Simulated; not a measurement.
# Timings for CH8F2N2Si2: PBE, CCSD(T) and more

CH8F2N2Si2 (SMILES N[SiH2]C[Si](N)(F)F) has 15 atoms, and is taken here as neutral and with spin multiplicity 1. A run at the CCSD(T)/def2-TZVPP level (351 basis functions) took 12 s, on one NVIDIA H100 GPU and 2 threads of an AMD EPYC 7R13 (Zen 3). Every run below took under a minute.

Neighbour distances include: Si–F 1.59 to 1.60 Å, Si–N 1.69 to 1.72 Å, Si–C 1.84 to 1.88 Å, Si–H 1.49 Å. Single points, run with an electronic-structure code. Each one ran with one NVIDIA H100 GPU and 2 threads of an AMD EPYC 7R13 (Zen 3).

| Method | Basis | Energy (hartree) | Correlation energy (hartree) | HOMO–LUMO gap (eV) | Dipole (D) | Wall time | Notes |
| --- | --- | --- | --- | --- | --- | --- | --- |
| PBE-D4 | def2-TZVPP (351 functions) | −930.83085 | – | 5.71 | 2.17 | 2.5 s | also forces |
| r²SCAN-D4 | def2-TZVPP (351 functions) | −931.29548 | – | 6.60 | 2.19 | 2.9 s | also forces |
| B3LYP-D4 | def2-TZVPP (351 functions) | −931.57625 | – | 7.38 | 2.16 | 3.0 s | also forces |
| PBE0-D4 | def2-TZVPP (351 functions) | −930.90610 | – | 7.95 | – | 2.3 s |  |
| ωB97X-V | def2-TZVPP (351 functions) | −931.30564 | – | 12.28 | – | 3.2 s |  |
| B2PLYP | def2-TZVPP (351 functions) | −931.04240 | – | – | – | 3.1 s | 15 frozen orbitals |
| MP2 | def2-QZVPP (665 functions) | −930.07803 | −1.45003 | – | – | 6.5 s | 15 frozen orbitals |
| CCSD(T) | def2-TZVPP (351 functions) | −930.02460 | −1.43252 | – | – | 12 s | 15 frozen orbitals |

No ratio to PBE-D4/def2-TZVPP is drawn for the higher levels, because of different settings or a GPU on a shared host.

The CCSD(T)/def2-TZVPP run was launched with `dft run in.yaml --threads 2 --pin off --events-out ev --progress --plain --max-ram 22528MiB --backend cuda --devices 0, --max-vram 18GiB`.

Each time is the wall time of a single run on a host shared with other jobs, which makes it rough. Other jobs may have used the GPU too. The program was a development build of December 2026, and later builds may differ in speed. Unless noted, its times include a search for a lower state from other starts. The results hold for the settings shown, and need not be converged.
